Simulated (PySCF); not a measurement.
What PBE and CCSD(T) cost for C3H10OZn

C3H10OZn has 15 atoms, and is taken here as neutral and with spin multiplicity 1. A run at the CCSD(T)/def2-SVP level (137 basis functions) finished in 2.0 min in PySCF, on 2 threads of an AMD EPYC 9R45 (Zen 5). Every run below took under five minutes.

Neighbour distances include: Zn–O 2.00 Å, Zn–C 1.94 to 2.21 Å, C–O 1.40 Å, Zn–H 1.86 Å. The geometry comes from a search for a transition state. Single points, computed with PySCF 2.14.0. Settings: density fitting. Each one ran with 2 threads of an AMD EPYC 9R45 (Zen 5).

Method     Basis                       Energy (hartree)  Correlation energy (hartree)  HOMO–LUMO gap (eV)  Dipole (D)  Wall time  Notes
PBE-D4     def2-TZVPP (328 functions)  −1974.47147       –                             4.76                0.83        22 s
SVWN5      def2-TZVPP (328 functions)  −1970.41887       –                             4.75                0.89        18 s
r²SCAN-D4  def2-TZVPP (328 functions)  −1974.86023       –                             5.41                0.84        39 s
B3LYP-D4   def2-TZVPP (328 functions)  −1975.06169       –                             6.31                0.86        15 s
PBE0-D4    def2-TZVPP (328 functions)  −1974.50859       –                             6.83                0.87        15 s
ωB97M-V    def2-TZVPP (328 functions)  −1974.77569       –                             10.36               0.90        89 s
PBE-QIDH   def2-TZVPP (328 functions)  −1974.34639       –                             –                   –           15 s       9 frozen orbitals
MP2        def2-TZVPP (328 functions)  −1973.75092       −1.66209                      –                   –           4.8 s      9 frozen orbitals
CCSD(T)    def2-SVP (137 functions)    −1972.72044       −1.09693                      –                   –           2.0 min    9 frozen orbitals

With matching settings and hardware, ωB97M-V/def2-TZVPP took about 4.0 times as long as PBE-D4/def2-TZVPP, PBE-QIDH/def2-TZVPP about 0.68 times and MP2/def2-TZVPP about 0.22 times. A ratio under one can come from fewer iterations or a quieter host. No ratio to PBE-D4/def2-TZVPP is drawn for CCSD(T)/def2-SVP, since the runs differ in settings.

The CCSD(T)/def2-SVP run was launched with:
    python input.py

Each time is the wall time of a single run on a host shared with other jobs, which makes it rough. The results hold for the settings shown, and need not be converged.
